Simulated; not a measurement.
# SnSiH5: results and run times by method

SnSiH5 has 7 atoms, and is taken here with a charge of −1 and with spin multiplicity 1. A run at the CCSD(T)/def2-TZVPPD level (189 basis functions) finished in 61 s, on 2 threads of an Arm Neoverse V1. Every run below took under five minutes.

Neighbour distances: Sn–Si 2.60 Å, Sn–H 1.75 Å, Si–H 1.54 Å. Single points, run with an electronic-structure code. Settings: def2-TZVPPD (189 functions); core potential. Hardware for each run: 2 threads of an Arm Neoverse V1.
- PBE-D4: 2.2 s; energy −506.65075 hartree
- r²SCAN-D4: 4.3 s; energy −506.85887 hartree
- B3LYP-D4: 3.3 s; energy −506.92270 hartree
- PBE0-D4: 3.1 s; energy −506.69108 hartree, HOMO–LUMO gap 4.44 eV
- ωB97M-V: 11 s; energy −506.71711 hartree
- CCSD(T) (9 frozen orbitals): 61 s; energy −505.71379 hartree, correlation energy −0.53854 hartree

On like hardware and at like settings, r²SCAN-D4 took about 2.0 times as long as PBE-D4, ωB97M-V about 5.0 times and CCSD(T) about 28 times.

The CCSD(T) run was launched with `dft run in.yaml --threads 2 --pin off --events-out ev --progress --plain --max-ram 4352MiB`.

Each time is the wall time of a single run on a shared host, where other jobs can slow it. The program was a development build of December 2026, and later builds may differ in speed. Unless noted, its times include a search for a lower state from other starts. The results hold for the settings shown, and need not be converged.
